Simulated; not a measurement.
# C3H7NO: results and run times by method

C3H7NO (SMILES N=CCCO) has 12 atoms, and is taken here as neutral and with spin multiplicity 1. A run at the CCSD(T)/def2-SVP level (105 basis functions) finished in 4.2 s, on 4 threads of an AMD EPYC 7R43 (Zen 3). Every run below took under ten seconds.

Neighbour distances include: C–O 1.41 Å, C–N 1.28 Å, C–C 1.50 to 1.54 Å, O–H 0.99 Å. Single points, run with an electronic-structure code. Each run used 4 threads of an AMD EPYC 7R43 (Zen 3).
- MP2 (def2-TZVPP, 253 functions; 5 frozen orbitals): 2.7 s; energy −248.01735 hartree, correlation energy −0.95455 hartree
- CCSD(T) (def2-SVP, 105 functions; 5 frozen orbitals): 4.2 s; energy −247.62031 hartree, correlation energy −0.84375 hartree

No cost ratio is given, since the runs differ in settings.

Another geometry was used too. Neighbour distances include: C–O 1.40 Å, C–N 1.25 Å, C–C 1.50 to 1.54 Å, O–H 0.96 Å. Single point, run with an electronic-structure code. Settings: def2-SVP (105 functions); no search from other starts. r²SCAN-D4 took 0.70 s on 4 threads of an AMD EPYC 7R43 (Zen 3). Result: energy −248.14352 hartree.

The CCSD(T)/def2-SVP run was launched with `dft run input.yaml --threads 4 --pin off --max-ram 8700MiB --events-out events.jsonl --progress --plain --runs-dir runs`.

Each time is the wall time of a single run on a shared host, where other jobs can slow it. The times of the program are those of a development build of December 2026. Unless noted, its times include a search for a lower state from other starts. Results belong to these settings; their convergence is not shown here.
